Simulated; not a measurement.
# SiH3Br at 11 levels of theory: results, times and hardware

SiH3Br has 5 atoms, and is taken here as neutral and with spin multiplicity 1. A run at the CCSD(T)/def2-TZVPP level (132 basis functions) needed 4.4 s, on 2 threads of an Intel Xeon 6975P-C (Granite Rapids). Every run below took under ten seconds.

Neighbour distances: Si–Br 2.63 Å, Br–H 1.43 Å, Si–H 1.52 Å. Single points, computed with an electronic-structure code. Each run used 2 threads of an Intel Xeon 6975P-C (Granite Rapids).

| Method | Basis | Energy (hartree) | Correlation energy (hartree) | HOMO–LUMO gap (eV) | Wall time | Notes |
| --- | --- | --- | --- | --- | --- | --- |
| BLYP-D4 | def2-TZVPP (132 functions) | −2865.41418 | – | – | 0.70 s |  |
| PBE-D4 | def2-TZVPP (132 functions) | −2864.84860 | – | – | 0.65 s |  |
| B97M-V | def2-TZVPP (132 functions) | −2864.85095 | – | – | 2.2 s |  |
| r²SCAN-D4 | def2-TZVPP (132 functions) | −2865.33920 | – | – | 1.1 s |  |
| B3LYP-D4 | def2-TZVPP (132 functions) | −2865.44677 | – | – | 0.80 s |  |
| PBE0-D4 | def2-TZVPP (132 functions) | −2864.96506 | – | 4.80 | 0.85 s |  |
| ωB97M-V | def2-TZVPP (132 functions) | −2865.21201 | – | – | 2.5 s |  |
| B2PLYP | def2-TZVPP (132 functions) | −2864.87685 | – | – | 1.4 s | 14 frozen orbitals |
| MP2 | def2-QZVPP (249 functions) | −2863.82519 | −0.73906 | – | 4.3 s | 14 frozen orbitals |
| RPA@PBE | def2-TZVPP (132 functions) | −2863.68937 | −0.69431 | – | 1.4 s | 14 frozen orbitals |
| CCSD(T) | def2-TZVPP (132 functions) | −2863.48682 | −0.45910 | – | 4.4 s | 14 frozen orbitals |

With matching settings and hardware, B2PLYP/def2-TZVPP took about 0.66 times as long as B97M-V/def2-TZVPP, RPA@PBE/def2-TZVPP about 0.66 times and CCSD(T)/def2-TZVPP about 2.0 times. A ratio under one can come from fewer iterations or a quieter host. No ratio to B97M-V/def2-TZVPP is drawn for B3LYP-D4/def2-TZVPP, PBE0-D4/def2-TZVPP or MP2/def2-QZVPP, because of different settings or a very short run.

The CCSD(T)/def2-TZVPP run was launched with `dft run in.yaml --threads 2 --pin off --events-out ev --progress --plain --max-ram 4352MiB`.

Each time is the wall time of a single run on a shared host, where other jobs can slow it. The program was a development build of December 2026, and later builds may differ in speed. Unless noted, its times include a search for a lower state from other starts. Results belong to these settings; their convergence is not shown here.
